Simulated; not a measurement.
# How long does r²SCAN take for BaTe3?

The system is a periodic cell of composition BaTe3. A relaxation of cell and atoms at the r²SCAN+rVV10 level (8 atoms, 4×4×4 k mesh) took 54 s, on 4 threads of an Arm Neoverse V1.

Starting cell: 8 atoms, edges of 7.061 Å, angles of 60°, 31.11 Å³ per atom. Relaxation of cell and atoms, computed with an electronic-structure code. Further output: fields on a grid. Settings: plane waves to 500 eV with PAW; a 4×4×4 k mesh; no spin polarisation. r²SCAN+rVV10 took 54 s on 4 threads of an Arm Neoverse V1. Result: relaxed volume 32.56 Å³/atom, no gap.

Starting cell: 8 atoms, space group R-3, edges of 7.844 Å, angles of 53.9°, 36.58 Å³ per atom. Relaxation of cell and atoms, computed with an electronic-structure code. Settings: plane waves to 420 eV with PAW; a 4×4×4 k mesh; no spin polarisation. PBEsol took 80 s on 4 threads of an Arm Neoverse V1. Result: relaxed volume 31.11 Å³/atom, no gap.

The r²SCAN+rVV10 run was launched with `dft run input.yaml --threads 4 --pin off --max-ram 4608MiB --backend cpu --events-out ev --progress --plain --runs-dir out`.

Each time is the wall time of a single run on a host shared with other jobs, which makes it rough. The program was a development build of December 2026, and later builds may differ in speed. Results belong to these settings; their convergence is not shown here.
